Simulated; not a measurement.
# Timings for C3H2LiN: HF and r²SCAN

C3H2LiN has 7 atoms, and is taken here as neutral and with spin multiplicity 1. A run at the r²SCAN-D4/def2-SVP level (75 basis functions) needed 3.6 s, on 1 thread of an Arm Neoverse N1. Every run below took under ten seconds.

Neighbour distances include: C–N 1.17 to 1.29 Å, C–C 1.20 Å, Li–N 2.09 Å, Li–C 2.31 to 2.40 Å. Single points, computed with an electronic-structure code. Each one ran with 1 thread of an Arm Neoverse N1.
- r²SCAN-D4 (def2-SVP, 75 functions; no search from other starts): 3.6 s; energy −177.34920 hartree
- HF (STO-3G, 27 functions): 0.22 s; energy −174.24861 hartree

No cost ratio is given, since the runs differ in settings.

The r²SCAN-D4/def2-SVP run was launched with `dft run input.yaml --threads 1 --pin off --max-ram 2610MiB --events-out events.jsonl --progress --plain --runs-dir runs`.

Times are wall-clock times, each measured once on a shared host, where other jobs can slow it. The times of the program are those of a development build of December 2026. Unless noted, its times include a search for a lower state from other starts. The results hold for the settings shown, and need not be converged.
